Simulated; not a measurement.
# How long does PBE0 take for B9N10H28?

B9N10H28 has 47 atoms, and is taken here as neutral and with spin multiplicity 2. A run at the PBE0-D4/def2-TZVP level (757 basis functions) needed 17 s, on one NVIDIA H100 GPU and 2 threads of an AMD EPYC 7R13 (Zen 3).

Neighbour distances: B–N 1.54 to 1.63 Å, N–H 1.02 to 1.03 Å, B–H 1.21 to 1.23 Å. Single points, computed with an electronic-structure code. Settings: def2-TZVP (757 functions); unrestricted; no search from other starts; density fitting. Hardware for each run: one NVIDIA H100 GPU and 2 threads of an AMD EPYC 7R13 (Zen 3).
- PBE-D4 (started from an earlier run): 12 s; energy −787.87189 hartree
- CAM-B3LYP-D4 (started from an earlier run): 15 s; energy −788.53170 hartree
- PBE0-D4: 17 s; energy −787.98501 hartree

No ratio to PBE-D4 is drawn for CAM-B3LYP-D4 or PBE0-D4, because of different settings or a start from an earlier run.

The starting geometry is the same as above. Geometry optimisation, computed with an electronic-structure code. Settings: def2-SVP (406 functions); unrestricted; no search from other starts; density fitting. r²SCAN-D4 took 77 s on one NVIDIA H100 GPU and 2 threads of an AMD EPYC 7R13 (Zen 3). Result: energy −787.58999 hartree, dipole 0.60 D.

The PBE0-D4/def2-TZVP run was launched with `dft run in.yaml --threads 2 --pin off --events-out ev --progress --plain --max-ram 22528MiB --backend cuda --devices 0, --max-vram 18GiB`.

Times are wall-clock times, each measured once on a host shared with other jobs, which makes it rough. Other jobs may have used the GPU too. The program was a development build of December 2026, and later builds may differ in speed. The results hold for the settings shown, and need not be converged.
